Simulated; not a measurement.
# The cost of calculations on SiH5SO

SiH5SO has 8 atoms, and is taken here with a charge of +1 and with spin multiplicity 1. A run at the CCSD(T)/def2-TZVPP level (185 basis functions) needed 29 s, on 2 threads of an Intel Xeon Platinum 8375C (Ice Lake).

Neighbour distances: Si–S 2.00 Å, S–H 1.44 Å, Si–H 1.47 Å, O–H 0.96 Å. No bond of normal length joins H2O and SiH3S, which come within 1.54 Å. Single points, computed with an electronic-structure code. Settings: def2-TZVPP (185 functions). Each run used 2 threads of an Intel Xeon Platinum 8375C (Ice Lake).

| Method | Energy (hartree) | Correlation energy (hartree) | HOMO–LUMO gap (eV) | Wall time | Notes |
| --- | --- | --- | --- | --- | --- |
| PBE-D4 | −765.30367 | – | – | 1.8 s |  |
| r²SCAN-D4 | −765.61004 | – | – | 3.7 s |  |
| B3LYP-D4 | −765.75402 | – | – | 2.8 s |  |
| PBE0-D4 | −765.36162 | – | 5.92 | 2.7 s |  |
| ωB97M-V | −765.62230 | – | – | 7.0 s |  |
| CCSD(T) | −764.65309 | −0.61100 | – | 29 s | 11 frozen orbitals |

On like hardware and at like settings, r²SCAN-D4 took about 2.0 times as long as PBE-D4, ωB97M-V about 3.9 times and CCSD(T) about 16 times.

The CCSD(T) run was launched with `dft run in.yaml --threads 2 --pin off --events-out ev --progress --plain --max-ram 4352MiB`.

Times are wall-clock times, each measured once on a host shared with other jobs, which makes it rough. The program was a development build of December 2026, and later builds may differ in speed. Unless noted, its times include a search for a lower state from other starts. The results hold for the settings shown, and need not be converged.
